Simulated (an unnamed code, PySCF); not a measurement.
# C7H9N at 15 levels of theory: results, times and hardware

C7H9N (SMILES Cc1ccncc1C) has 17 atoms, and is taken here as neutral and with spin multiplicity 1. A run at the CCSD(T)/def2-TZVPP level (374 basis functions) took 23 s in the unnamed code, on one NVIDIA H100 GPU and 2 threads of an AMD EPYC 7R13 (Zen 3).

Neighbour distances: C–N 1.33 Å, C–C 1.39 to 1.49 Å, C–H 1.08 to 1.09 Å. Single points, run with the unnamed code. Each run used one NVIDIA H100 GPU and 2 threads of an AMD EPYC 7R13 (Zen 3).

| Method | Basis | Energy (hartree) | Correlation energy (hartree) | HOMO–LUMO gap (eV) | Dipole (D) | Wall time | Notes |
| --- | --- | --- | --- | --- | --- | --- | --- |
| LDA | def2-TZVPP (374 functions) | −324.06999 | – | 4.03 | – | 9.0 s |  |
| revPBE-D4 | def2-TZVPP (374 functions) | −326.99771 | – | 4.20 | – | 7.0 s |  |
| B97M-V | def2-TZVPP (374 functions) | −327.04836 | – | 4.93 | – | 10 s |  |
| r²SCAN-D4 | def2-TZVPP (374 functions) | −326.85039 | – | 4.65 | 2.97 | 8.5 s | also forces |
| HSE06-D4 | def2-TZVPP (374 functions) | −326.63937 | – | 5.87 | – | 9.5 s |  |
| PBE0-D4 | def2-TZVPP (374 functions) | −326.65909 | – | 6.65 | – | 6.0 s |  |
| r²SCAN0-D4 | def2-TZVPP (374 functions) | −326.81515 | – | 6.87 | – | 11 s |  |
| PBE-QIDH | def2-TZVPP (374 functions) | −326.59308 | – | – | – | 11 s | 8 frozen orbitals |
| MP2 | def2-QZVPP (726 functions) | −326.32052 | −1.41894 | – | – | 14 s | 8 frozen orbitals |
| RPA@PBE | def2-TZVPP (374 functions) | −326.94691 | −2.13022 | – | – | 8.0 s | 8 frozen orbitals |
| CCSD(T) | def2-TZVPP (374 functions) | −326.32664 | −1.43900 | – | – | 23 s | 8 frozen orbitals |

No ratio to LDA/def2-TZVPP is drawn for the higher levels, because of different settings or a GPU on a shared host.

Neighbour distances: C–N 1.33 Å, C–C 1.39 to 1.49 Å, C–H 1.08 to 1.09 Å. Single points, computed with PySCF 2.14.0. Settings: def2-SVP (157 functions). Hardware for each run: 1 thread of an Intel Xeon at 2.7 GHz.

| Method | Energy (hartree) | HOMO–LUMO gap (eV) | Dipole (D) | Notes |
| --- | --- | --- | --- | --- |
| PBE | −326.25476 | 4.09 | 2.86 |  |
| r²SCAN | −326.48323 | 4.59 | 2.95 |  |
| B3LYP | −326.68349 | 6.19 | 2.85 |  |
| B2PLYP | −326.31651 | – | – | 8 frozen orbitals |

The CCSD(T)/def2-TZVPP run was launched with `dft run in.yaml --threads 2 --pin off --events-out ev --progress --plain --max-ram 32768MiB --backend cuda --devices 0, --max-vram 18GiB`.

Times are wall-clock times, each measured once on a shared host, where other jobs can slow it. Other jobs may have used the GPU too. The unnamed code was a development build of December 2026, and later builds may differ in speed. Unless noted, its times include a search for a lower state from other starts. Results belong to these settings; their convergence is not shown here.
